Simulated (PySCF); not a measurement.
# C5H8ClN: results and run times by method

C5H8ClN (SMILES NCC1CC=C1Cl) has 15 atoms, and is taken here as neutral and with spin multiplicity 1. An NMR calculation at the PBE0/pcSseg-1 level (166 basis functions) took 24 s in PySCF, on 1 thread of an Intel Xeon Platinum 8559C (Emerald Rapids). Every run below took under a minute.

Neighbour distances include: C–Cl 1.71 Å, C–N 1.45 Å, C–C 1.33 to 1.56 Å, N–H 1.01 Å. NMR calculations, run with PySCF 2.14.0 (with in-house routines). Settings: density fitting. Each one ran with 1 thread of an Intel Xeon Platinum 8559C (Emerald Rapids).

| Method | Basis | Mean C shielding (ppm) | Mean H shielding (ppm) | HOMO–LUMO gap (eV) | Wall time | Notes |
| --- | --- | --- | --- | --- | --- | --- |
| PBE | def2-SVPD (211 functions) | 111.3 | 29.11 | 4.34 | 45 s |  |
| PBE0 | pcSseg-1 (166 functions) | 101.3 | 29.16 | 6.73 | 24 s | also field gradients |

No cost ratio is given, since the runs differ in settings.

Times are wall-clock times, each measured once on a shared host, where other jobs can slow it. The results hold for the settings shown, and need not be converged.
